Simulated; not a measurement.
# C2H10GeOSi: results and run times by method

C2H10GeOSi (SMILES C[SiH2][O][GeH2][CH3]) has 15 atoms, and is taken here as neutral and with spin multiplicity 1. A run at the CCSD(T)/def2-TZVPP level (323 basis functions) needed 16 s, on one NVIDIA H100 GPU and 2 threads of an AMD EPYC 7R13 (Zen 3).

Neighbour distances include: Ge–O 1.78 Å, Ge–C 1.94 Å, Si–O 1.64 Å, Si–C 1.86 Å. Single points, computed with an electronic-structure code. Each run used one NVIDIA H100 GPU and 2 threads of an AMD EPYC 7R13 (Zen 3).

| Method | Basis | Energy (hartree) | Correlation energy (hartree) | HOMO–LUMO gap (eV) | Dipole (D) | Wall time | Notes |
| --- | --- | --- | --- | --- | --- | --- | --- |
| PBE-D4 | def2-TZVPP (323 functions) | −2523.43635 | – | 6.13 | 1.27 | 2.8 s | also forces |
| r²SCAN-D4 | def2-TZVPP (323 functions) | −2523.98260 | – | 6.80 | 1.30 | 4.8 s | also forces |
| PBE0-D4 | def2-TZVPP (323 functions) | −2523.54237 | – | 8.42 | – | 5.5 s |  |
| ωB97M-V | def2-TZVPP (323 functions) | −2523.88167 | – | 12.43 | 1.35 | 14 s | also forces |
| ωB97X-V | def2-TZVPP (323 functions) | −2523.82341 | – | 12.83 | – | 8.5 s |  |
| B2PLYP | def2-TZVPP (323 functions) | −2523.48590 | – | – | – | 10 s | 17 frozen orbitals |
| MP2 | def2-QZVPP (630 functions) | −2522.24176 | −1.29462 | – | – | 14 s | 17 frozen orbitals |
| CCSD(T) | def2-TZVPP (323 functions) | −2521.95722 | −1.06947 | – | – | 16 s | 17 frozen orbitals |

No ratio to PBE-D4/def2-TZVPP is drawn for the higher levels, because of different settings or a GPU on a shared host.

The CCSD(T)/def2-TZVPP run was launched with `dft run in.yaml --threads 2 --pin off --events-out ev --progress --plain --max-ram 32768MiB --backend cuda --devices 0, --max-vram 18GiB`.

Each time is the wall time of a single run on a shared host, where other jobs can slow it. Other jobs may have used the GPU too. The program was a development build of December 2026, and later builds may differ in speed. Unless noted, its times include a search for a lower state from other starts. The results hold for the settings shown, and need not be converged.
